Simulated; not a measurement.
# How long does CCSD(T) take for GePNH8?

GePNH8 has 11 atoms, and is taken here as neutral and with spin multiplicity 1. A run at the CCSD(T)/def2-TZVPP level (233 basis functions) took 3.4 min, on 4 threads of an AMD EPYC. Every run below took under five minutes.

Neighbour distances: Ge–N 1.98 Å, Ge–H 1.52 to 1.57 Å, P–H 1.41 Å, N–H 1.02 to 1.09 Å. No bond of normal length joins GeNH6 and PH2, which come within 2.02 Å. The geometry comes from a search for a transition state. Single points, run with an electronic-structure code. Each one ran with 4 threads of an AMD EPYC.

| Method | Basis | Energy (hartree) | Correlation energy (hartree) | HOMO–LUMO gap (eV) | Wall time | Notes |
| --- | --- | --- | --- | --- | --- | --- |
| BLYP-D4 | def2-TZVPP (233 functions) | −2477.90975 | – | – | 4.0 s |  |
| PBE-D4 | def2-TZVPP (233 functions) | −2477.33089 | – | – | 4.2 s |  |
| B97M-V | def2-TZVPP (233 functions) | −2477.39337 | – | – | 14 s |  |
| r²SCAN-D4 | def2-TZVPP (233 functions) | −2477.80923 | – | – | 7.5 s |  |
| HF | STO-3G (40 functions) | −2446.89236 | – | – | 0.56 s |  |
| B3LYP-D4 | def2-TZVPP (233 functions) | −2477.96537 | – | – | 6.0 s |  |
| PBE0-D4 | def2-TZVPP (233 functions) | −2477.42245 | – | 3.74 | 6.0 s |  |
| ωB97M-V | def2-TZVPP (233 functions) | −2477.68723 | – | – | 16 s |  |
| B2PLYP | def2-TZVPP (233 functions) | −2477.32704 | – | – | 12 s | 15 frozen orbitals |
| MP2 | def2-QZVPP (456 functions) | −2476.18399 | −0.97066 | – | 46 s | 15 frozen orbitals |
| RPA@PBE | def2-TZVPP (233 functions) | −2476.25182 | −1.15367 | – | 11 s | 15 frozen orbitals |
| CCSD(T) | def2-TZVPP (233 functions) | −2475.90732 | −0.74976 | – | 3.4 min | 15 frozen orbitals |

On like hardware and at like settings, B2PLYP/def2-TZVPP took about 2.7 times as long as PBE-D4/def2-TZVPP, RPA@PBE/def2-TZVPP about 2.6 times and CCSD(T)/def2-TZVPP about 49 times. No ratio to PBE-D4/def2-TZVPP is drawn for MP2/def2-QZVPP, since the runs differ in settings.

The CCSD(T)/def2-TZVPP run was launched with `dft run in.yaml --threads 4 --pin off --events-out ev --progress --plain --max-ram 9574MiB`.

Times are wall-clock times, each measured once on a host shared with other jobs, which makes it rough. The program was a development build of December 2026, and later builds may differ in speed. Unless noted, its times include a search for a lower state from other starts. The results hold for the settings shown, and need not be converged.
